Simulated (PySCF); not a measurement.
The cost of calculations on C5H11PSi

C5H11PSi (SMILES CC#C[SiH](P)CC) has 18 atoms, and is taken here as neutral and with spin multiplicity 1. An NMR calculation at the PBE0/def2-SVPD level (236 basis functions) finished in 35 s in PySCF, on 1 thread of an Intel Xeon Platinum 8488C (Sapphire Rapids). Every run below took under a minute.

Neighbour distances include: Si–P 2.26 Å, Si–C 1.85 to 1.91 Å, C–C 1.21 to 1.52 Å, P–H 1.38 Å. NMR calculations with field gradients, computed with PySCF 2.14.0 (with in-house routines). Settings: density fitting. Hardware for each run: 1 thread of an Intel Xeon Platinum 8488C (Sapphire Rapids).

Method  Basis                      Mean C shielding (ppm)  Mean H shielding (ppm)  HOMO–LUMO gap (eV)  Wall time
LDA     3-21G (93 functions)       165.3                   30.91                   5.19                9.4 s
PBE0    def2-SVPD (236 functions)  153.0                   30.15                   7.05                35 s

No cost ratio is given, since the runs differ in settings.

Times are wall-clock times, each measured once on a shared host, where other jobs can slow it. The results hold for the settings shown, and need not be converged.
